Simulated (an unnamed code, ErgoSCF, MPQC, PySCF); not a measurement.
# KHS: results and run times by method

KHS (SMILES [SH][K]) has 3 atoms, and is taken here as neutral and with spin multiplicity 1. A run at the CCSD(T)/def2-QZVPP level (170 basis functions) finished in 13 s in the unnamed code, on 2 threads of an AMD EPYC 7R13 (Zen 3).

Neighbour distances: K–S 2.83 Å, S–H 1.34 Å. Single points, run with the unnamed code. Hardware for each run: 2 threads of an AMD EPYC 7R13 (Zen 3).

| Method | Basis | Energy (hartree) | Correlation energy (hartree) | HOMO–LUMO gap (eV) | Dipole (D) | Wall time | Notes |
| --- | --- | --- | --- | --- | --- | --- | --- |
| LDA | def2-TZVPP (89 functions) | −995.64791 | – | 1.97 | – | 0.67 s |  |
| revPBE-D4 | def2-TZVPP (89 functions) | −998.59534 | – | 1.71 | – | 1.1 s |  |
| B97M-V | def2-TZVPP (89 functions) | −998.51160 | – | 2.11 | – | 3.0 s |  |
| r²SCAN-D4 | def2-TZVPP (89 functions) | −998.70235 | – | 2.59 | 10.18 | 5.5 s | also forces |
| HSE06-D4 | def2-TZVPP (89 functions) | −998.44041 | – | 2.65 | – | 2.6 s |  |
| PBE0-D4 | def2-TZVPP (89 functions) | −998.45623 | – | 3.34 | – | 1.7 s |  |
| ωB97X-V | def2-TZVPP (89 functions) | −998.62226 | – | 6.72 | – | 3.8 s |  |
| B2PLYP | def2-TZVPP (89 functions) | −998.48882 | – | – | – | 2.0 s | 10 frozen orbitals |
| RPA@PBE | def2-TZVPP (89 functions) | −997.87090 | −0.57210 | – | – | 1.7 s | 10 frozen orbitals |
| CCSD(T) | def2-TZVPP (89 functions) | −997.70798 | −0.39076 | – | – | 2.3 s | 10 frozen orbitals |
| CCSD(T) | def2-QZVPP (170 functions) | −997.81225 | −0.47043 | – | – | 13 s | 10 frozen orbitals |

No ratio to LDA/def2-TZVPP is drawn for the higher levels, because of different settings or a very short run. A busy host probably lengthened the runs of r²SCAN-D4/def2-TZVPP and HSE06-D4/def2-TZVPP.

Another geometry was used too. Neighbour distances: K–S 2.85 Å, S–H 1.32 Å. Single points, run with MPQC 2.3.1. Settings: started from an earlier run.

| Method | Basis | Energy (hartree) | Correlation energy (hartree) | HOMO–LUMO gap (eV) | Hardware | Notes |
| --- | --- | --- | --- | --- | --- | --- |
| PBE | STO-3G (23 functions) | −987.73691 | – | 0.76 | 1 thread, Arm Neoverse V2 | also forces |
| HF | def2-SVP (47 functions) | −997.09967 | – | 6.66 | 1 thread, Arm Neoverse V2 | also forces |
| PBE0 | def2-SVP (47 functions) | −998.23394 | – | 2.94 | 1 thread, Arm Neoverse V2 | also forces |
| MP2 | def2-TZVP (76 functions) | −997.76587 | −0.44900 | – | 1 thread, Arm Neoverse V1 |  |

No ratio to PBE/STO-3G is drawn for PBE0/def2-SVP or MP2/def2-TZVP, since the runs differ in hardware or settings.

Another geometry was used too. Neighbour distances: K–S 2.82 Å, S–H 1.34 Å. NMR calculations, computed with PySCF 2.14.0 (with in-house routines). Settings: pcSseg-2 (107 functions); density fitting. Hardware for each run: 1 thread of an Arm Neoverse N1.

| Method | Mean H shielding (ppm) | HOMO–LUMO gap (eV) |
| --- | --- | --- |
| KT3 | 33.55 | 1.69 |
| B97-2 | 33.56 | 3.20 |

Neighbour distances: K–S 2.85 Å, S–H 1.32 Å. Single points, run with ErgoSCF 3.8.

| Method | Basis | Energy (hartree) | Dipole (D) | Hardware | Notes |
| --- | --- | --- | --- | --- | --- |
| SVWN5 | 6-31G** (55 functions) | −995.58337 | 9.45 | 1 thread, Arm Neoverse V2 |  |
| B1LYP | Turbomole-DZP (54 functions) | −998.70794 | 10.00 | 1 thread, Intel Xeon at 2.5 GHz (Skylake/Cascade Lake) | unrestricted |

The CCSD(T)/def2-QZVPP run was launched with `dft run in.yaml --threads 2 --pin off --events-out ev --progress --plain --max-ram 32768MiB --backend cpu`.

Times are wall-clock times, each measured once on a host shared with other jobs, which makes it rough. The unnamed code was a development build of December 2026, and later builds may differ in speed. Unless noted, its times include a search for a lower state from other starts. The results hold for the settings shown, and need not be converged.
